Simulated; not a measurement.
# Timings for C2H10GeSn: r²SCAN, CCSD(T) and more

C2H10GeSn (SMILES [CH3][SnH]([CH3])[GeH3]) has 14 atoms, and is taken here as neutral and with spin multiplicity 1. A run at the CCSD(T)/def2-SVP level (136 basis functions) needed 1.7 min, on 2 threads of an Intel Xeon at 2.5 GHz (Skylake/Cascade Lake). Every run below took under five minutes.

Neighbour distances include: Sn–Ge 2.65 Å, Sn–C 2.20 Å, Sn–H 1.75 Å, Ge–H 1.56 Å. Single points, computed with an electronic-structure code. Settings: core potential. Hardware for each run: 2 threads of an Intel Xeon at 2.5 GHz (Skylake/Cascade Lake).

| Method | Basis | Energy (hartree) | Correlation energy (hartree) | Wall time | Notes |
| --- | --- | --- | --- | --- | --- |
| MP2 | def2-TZVPP (300 functions) | −2371.26286 | −0.96437 | 49 s | 15 frozen orbitals |
| CCSD(T) | def2-SVP (136 functions) | −2370.66650 | −0.73090 | 1.7 min | 15 frozen orbitals |

No cost ratio is given, since the runs differ in settings.

Another geometry was used too. Neighbour distances include: Sn–Ge 2.58 Å, Sn–C 2.18 Å, Sn–H 1.70 Å, Ge–H 1.50 Å. Single point, run with an electronic-structure code. Settings: def2-SVP (136 functions); no search from other starts; core potential. r²SCAN-D4 took 6.0 s on 2 threads of an Intel Xeon at 2.5 GHz (Skylake/Cascade Lake). Result: energy −2373.21370 hartree.

The CCSD(T)/def2-SVP run was launched with `dft run input.yaml --threads 2 --pin off --max-ram 4350MiB --events-out events.jsonl --progress --plain --runs-dir runs`.

Each time is the wall time of a single run on a shared host, where other jobs can slow it. The program was a development build of December 2026, and later builds may differ in speed. Unless noted, its times include a search for a lower state from other starts. The results hold for the settings shown, and need not be converged.
